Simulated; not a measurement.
# What PBEsol and HSE06 cost for Li64O33

The system is a supercell of composition Li64O33 with a charge of −1 per cell. A run at the HSE06 level (97 atoms, 1×1×1 shifted k mesh) finished in 24 s, on one NVIDIA GB200 GPU and 8 threads of an Arm Neoverse V2. Every run below took under a minute.

Cell: 97 atoms, edges of 9.160 Å, angles of 90°, 7.92 Å³ per atom. Single point with forces, populations and analysis of states, run with an electronic-structure code. Settings: plane waves to 420 eV with PAW; a 1×1×1 shifted k mesh; spin-polarised; symmetry off. HSE06 took 24 s on one NVIDIA GB200 GPU and 8 threads of an Arm Neoverse V2. Result: gap 2.50 eV, largest force 0.128 eV/Å, net moment 1.00 μB.

Starting cell: 97 atoms, edges of 9.160 Å, angles of 90°, 7.92 Å³ per atom. Its atoms' positions may differ from those above. Relaxation of the atoms, computed with an electronic-structure code. Further output: populations. Settings: plane waves to 420 eV with PAW; a 1×1×1 shifted k mesh; spin-polarised; symmetry off. PBEsol took 10 s on one NVIDIA GB300 GPU and 8 threads of an Arm Neoverse V2. Result: gap 1.41 eV, net moment 1.00 μB.

The HSE06 run was launched with `dft run in.yaml --threads 8 --pin off --max-ram 118750MiB --runs-dir r --events-out ev --progress --plain --backend cuda --devices 0, --max-vram 170GiB`.

Each time is the wall time of a single run on a host shared with other jobs, which makes it rough. Other jobs may have used the GPU too. The times of the program are those of a development build of December 2026. With spin, its times can include a search for a lower state. Gaps lie between the cell's highest filled and lowest empty level on the k mesh. The results hold for the settings shown, and need not be converged.
